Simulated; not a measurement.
# The cost of calculations on CrAs2

The system is a crystal of composition CrAs2. A relaxation of cell and atoms at the r²SCAN level (6 atoms, 4×4×4 k mesh) needed 1.8 min, on 1 thread of an Arm Neoverse V2. Every run below took under five minutes.

Starting cell: 6 atoms, space group Fd-3m, edges of 5.052 Å, angles of 60°, 15.20 Å³ per atom. Relaxations of cell and atoms, run with an electronic-structure code. Further output: populations. Settings: a 4×4×4 k mesh; spin-polarised.
- PBE (plane waves to 420 eV with PAW): 44 s on 1 thread of an Intel Xeon Platinum 8488C (Sapphire Rapids); relaxed volume 19.82 Å³/atom, no gap, net moment 8.94 μB
- r²SCAN (plane waves to 500 eV with PAW): 1.8 min on 1 thread of an Arm Neoverse V2; relaxed volume 19.69 Å³/atom, no gap, net moment 8.97 μB

No cost ratio is given, since the runs differ in hardware and settings.

The r²SCAN run was launched with `dft run input.yaml --threads 1 --pin off --max-ram 3072MiB --backend cpu --events-out ev --progress --plain --runs-dir out`.

Times are wall-clock times, each measured once on a host shared with other jobs, which makes it rough. The times of the program are those of a development build of December 2026. Some runs may not have reached the lowest state. Results belong to these settings; their convergence is not shown here.
